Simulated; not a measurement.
# What r²SCAN and PBE0 cost for CHBSi2

CHBSi2 (SMILES B1C2=[Si]=[Si]12) has 5 atoms, and is taken here as neutral and with spin multiplicity 3, which need not be its ground state. A run at the PBE0/def2-TZVPD level (169 basis functions) took 35 s, on 1 thread of an Intel Xeon at 2.5 GHz (Skylake/Cascade Lake).

Neighbour distances include: Si–Si 2.42 Å, Si–C 1.76 to 1.97 Å, B–Si 2.04 Å, B–C 1.42 Å. Single point, run with an electronic-structure code. Settings: def2-TZVPD (169 functions); unrestricted. PBE0 took 35 s on 1 thread of an Intel Xeon at 2.5 GHz (Skylake/Cascade Lake). Result: energy −642.08964 hartree.

Another geometry was used too. Neighbour distances include: Si–Si 2.43 Å, Si–C 1.77 to 1.97 Å, B–Si 2.04 Å, B–C 1.43 Å. Single point, computed with an electronic-structure code. Settings: def2-SVP (69 functions); unrestricted; no search from other starts. r²SCAN-D4 took 7.5 s on 1 thread of an Intel Xeon at 2.5 GHz (Skylake/Cascade Lake). Result: energy −642.05490 hartree.

The PBE0/def2-TZVPD run was launched with `dft run input.yaml --threads 1 --pin off --max-ram 2610MiB --events-out events.jsonl --progress --plain --runs-dir runs`.

Times are wall-clock times, each measured once on a shared host, where other jobs can slow it. The times of the program are those of a development build of December 2026. Unless noted, its times include a search for a lower state from other starts. The results hold for the settings shown, and need not be converged.
